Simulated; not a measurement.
# The cost of calculations on CH2AgSn

CH2AgSn has 5 atoms, and is taken here with a charge of +1 and with spin multiplicity 1. A run at the r²SCAN-D4/def2-SVP level (81 basis functions) needed 1.5 s, on 2 threads of an Arm Neoverse V1. Every run below took under ten seconds.

Neighbour distances: Sn–C 2.20 Å, Ag–C 2.22 Å, C–H 1.11 Å. Single points, computed with an electronic-structure code. Each run used 2 threads of an Arm Neoverse V1.
- r²SCAN-D4 (def2-SVP, 81 functions; no search from other starts; core potential): 1.5 s; energy −400.35666 hartree
- HF (STO-3G, 61 functions): 1.6 s; energy −11148.19416 hartree

No ratio is drawn from the two times, since the runs differ in settings.

The r²SCAN-D4/def2-SVP run was launched with `dft run input.yaml --threads 2 --pin off --max-ram 4350MiB --events-out events.jsonl --progress --plain --runs-dir runs`.

Times are wall-clock times, each measured once on a shared host, where other jobs can slow it. The program was a development build of December 2026, and later builds may differ in speed. Unless noted, its times include a search for a lower state from other starts. The results hold for the settings shown, and need not be converged.
